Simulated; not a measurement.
# The cost of calculations on C5H14N2

C5H14N2 (SMILES CN(C)CN(C)C) has 21 atoms, and is taken here as neutral and with spin multiplicity 3, which need not be its ground state. A run at the PBE-QIDH/x2c-TZVPPall level (413 basis functions) needed 26 s, on one NVIDIA H100 GPU and 2 threads of an AMD EPYC 7R13 (Zen 3). Every run below took under five minutes.

Neighbour distances: C–N 1.44 Å, C–H 1.09 to 1.11 Å. Single point with forces, computed with an electronic-structure code. Settings: x2c-TZVPPall (413 functions); unrestricted. PBE-QIDH (7 frozen orbitals) took 26 s on one NVIDIA H100 GPU and 2 threads of an AMD EPYC 7R13 (Zen 3). Result: energy −308.03528 hartree.

Another geometry was used too. Neighbour distances: C–N 1.45 Å, C–H 1.09 to 1.11 Å. Single point with forces, computed with an electronic-structure code. Settings: def2-TZVP (301 functions); unrestricted. B3LYP-D4 took 2.0 min on 4 threads of an Intel Xeon at 2.5 GHz (Skylake/Cascade Lake). Result: energy −308.36936 hartree, dipole 0.57 D.

The PBE-QIDH/x2c-TZVPPall run was launched with `dft run in.yaml --threads 2 --pin off --events-out ev --progress --plain --max-ram 22528MiB --backend cuda --devices 0, --max-vram 18GiB`.

Times are wall-clock times, each measured once on a shared host, where other jobs can slow it. Other jobs may have used the GPU too. The times of the program are those of a development build of December 2026. Unless noted, its times include a search for a lower state from other starts. The results hold for the settings shown, and need not be converged.
